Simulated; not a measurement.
# How long does HSE06 take for InAl15N16?

The system is a supercell of composition InAl15N16. A run at the HSE06 level (32 atoms, 1×1×1 shifted k mesh) took 12 s, on 8 threads of an Arm Neoverse V2, building on an earlier run.

Cell: 32 atoms, edges of 6.260, 6.260 and 10.035 Å, angles of 90°, 90° and 120°, 10.64 Å³ per atom. Single points with forces, computed with an electronic-structure code. Settings: a 1×1×1 shifted k mesh; no spin polarisation. Hardware for each run: 8 threads of an Arm Neoverse V2.
- PBE (plane waves to 550 eV with PAW (an earlier set)): 2.1 s; gap 5.53 eV, largest force 0.023 eV/Å
- r²SCAN (plane waves to 500 eV with PAW (an earlier set)): 3.5 s; gap 6.12 eV, largest force 0.095 eV/Å
- HSE06 (plane waves to 420 eV with PAW (an earlier set); started from an earlier run; also populations and analysis of states): 12 s; gap 6.95 eV, largest force 0.190 eV/Å

No ratio to PBE is drawn for r²SCAN or HSE06, since the runs differ in settings.

The HSE06 run was launched with `dft run input.yaml --threads 8 --pin off --max-ram 19783MiB --backend cpu --events-out ev --progress --plain --runs-dir out`.

Each time is the wall time of a single run on a shared host, where other jobs can slow it. The times of the program are those of a development build of December 2026. Gaps lie between the cell's highest filled and lowest empty level on the k mesh. The 1×1×1 mesh is coarse, and a denser one would cost more. The results hold for the settings shown, and need not be converged.
